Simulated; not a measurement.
# Si2OF4 at 3 levels of theory: results, times and hardware

Si2OF4 (SMILES O=[Si](F)[Si](F)(F)F) has 7 atoms, and is taken here as neutral and with spin multiplicity 1. A run at the CCSD(T)/def2-SVP level (106 basis functions) finished in 7.2 s, on 2 threads of an Intel Xeon 6975P-C (Granite Rapids). Every run below took under ten seconds.

Neighbour distances: Si–Si 2.32 Å, Si–F 1.60 to 1.61 Å, Si–O 1.53 Å. Single points, run with an electronic-structure code. Each run used 2 threads of an Intel Xeon 6975P-C (Granite Rapids).

| Method | Basis | Energy (hartree) | Correlation energy (hartree) | Wall time | Notes |
| --- | --- | --- | --- | --- | --- |
| MP2 | def2-TZVPP (239 functions) | −1052.44830 | −1.45120 | 3.9 s | 15 frozen orbitals |
| CCSD(T) | def2-SVP (106 functions) | −1051.27833 | −1.13597 | 7.2 s | 15 frozen orbitals |

No cost ratio is given, since the runs differ in settings.

Another geometry was used too. Neighbour distances: Si–Si 2.26 Å, Si–F 1.58 to 1.60 Å, Si–O 1.50 Å. Single point, run with an electronic-structure code. Settings: def2-SVP (106 functions); no search from other starts. r²SCAN-D4 took 1.0 s on 2 threads of an Intel Xeon 6975P-C (Granite Rapids). Result: energy −1053.00710 hartree, HOMO–LUMO gap 4.49 eV.

The CCSD(T)/def2-SVP run was launched with `dft run input.yaml --threads 2 --pin off --max-ram 4350MiB --events-out events.jsonl --progress --plain --runs-dir runs`.

Times are wall-clock times, each measured once on a host shared with other jobs, which makes it rough. The times of the program are those of a development build of December 2026. Unless noted, its times include a search for a lower state from other starts. The results hold for the settings shown, and need not be converged.
